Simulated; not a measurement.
# The cost of calculations on C2H2SSi

C2H2SSi (SMILES [C]#C[SiH2][S-]) has 6 atoms, and is taken here with a charge of −1 and with spin multiplicity 2. A run at the r²SCAN-D4/def2-SVPD level (107 basis functions) took 6.6 s, on 2 threads of an Intel Xeon at 2.5 GHz (Skylake/Cascade Lake). Every run below took under ten seconds.

Neighbour distances: Si–S 2.06 Å, Si–C 1.87 Å, C–C 1.21 Å, Si–H 1.48 Å. Single points, computed with an electronic-structure code. Settings: unrestricted. Hardware for each run: 2 threads of an Intel Xeon at 2.5 GHz (Skylake/Cascade Lake).

| Method | Basis | Energy (hartree) | Wall time | Notes |
| --- | --- | --- | --- | --- |
| r²SCAN-D4 | def2-SVPD (107 functions) | −764.67611 | 6.6 s | no search from other starts |
| HF | STO-3G (30 functions) | −754.47413 | 1.6 s |  |

No ratio is drawn from the two times, since the runs differ in settings.

The r²SCAN-D4/def2-SVPD run was launched with `dft run input.yaml --threads 2 --pin off --max-ram 4350MiB --events-out events.jsonl --progress --plain --runs-dir runs`.

Times are wall-clock times, each measured once on a shared host, where other jobs can slow it. The program was a development build of December 2026, and later builds may differ in speed. Unless noted, its times include a search for a lower state from other starts. The results hold for the settings shown, and need not be converged.
